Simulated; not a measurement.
# The cost of calculations on LaNiO3

The system is a crystal of composition LaNiO3. A run at the r²SCAN level (10 atoms, 6×6×6 k mesh) took 35 s, on 4 threads of an Arm Neoverse V2.

Cell: 10 atoms, space group R-3c, edges of 5.403 Å, angles of 61.2°, 11.46 Å³ per atom. Single points with forces and stress, run with an electronic-structure code. Settings: a 6×6×6 k mesh.

| Method | Basis | Gap (eV) | Pressure (GPa) | Largest force (eV/Å) | Net moment (μB) | Wall time | Hardware | Notes |
| --- | --- | --- | --- | --- | --- | --- | --- | --- |
| PBE | PAW, 420 eV | none | −0.1 | 0.035 | – | 19 s | 2 threads, Intel Xeon at 2.5 GHz (Skylake/Cascade Lake) | no spin polarisation |
| r²SCAN | PAW, 500 eV | none | −2.9 | 0.038 | 2.00 | 35 s | 4 threads, Arm Neoverse V2 | spin-polarised; also populations and fields on a grid |

No ratio is drawn from the two times, since the runs differ in hardware and settings.

The r²SCAN run was launched with `dft run input.yaml --threads 4 --pin off --max-ram 8192MiB --backend cpu --events-out ev --progress --plain --runs-dir out`.

Each time is the wall time of a single run on a host shared with other jobs, which makes it rough. The times of the program are those of a development build of December 2026. With spin, its times can include a search for a lower state. Results belong to these settings; their convergence is not shown here.
